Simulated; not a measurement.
# The cost of calculations on C2H5BS

C2H5BS has 9 atoms, and is taken here as neutral and with spin multiplicity 1. A run at the CCSD(T)/def2-TZVPP level (205 basis functions) finished in 50 s, on 2 threads of an Arm Neoverse V2.

Neighbour distances: C–S 1.84 Å, B–C 1.39 to 1.52 Å, S–H 1.34 Å, C–H 1.08 to 1.09 Å. Single points, computed with an electronic-structure code. Settings: def2-TZVPP (205 functions). Each run used 2 threads of an Arm Neoverse V2.
- PBE-D4: 1.9 s; energy −501.93920 hartree
- r²SCAN-D4: 3.8 s; energy −502.16284 hartree
- B3LYP-D4: 2.2 s; energy −502.29487 hartree
- PBE0-D4: 2.5 s; energy −501.98681 hartree, HOMO–LUMO gap 5.61 eV
- ωB97M-V: 7.5 s; energy −502.17734 hartree
- CCSD(T) (8 frozen orbitals): 50 s; energy −501.53432 hartree, correlation energy −0.68296 hartree

On like hardware and at like settings, r²SCAN-D4 took about 2.0 times as long as PBE-D4, ωB97M-V about 4.1 times and CCSD(T) about 27 times.

The CCSD(T) run was launched with `dft run in.yaml --threads 2 --pin off --events-out ev --progress --plain --max-ram 4352MiB`.

Each time is the wall time of a single run on a host shared with other jobs, which makes it rough. The program was a development build of December 2026, and later builds may differ in speed. Unless noted, its times include a search for a lower state from other starts. Results belong to these settings; their convergence is not shown here.
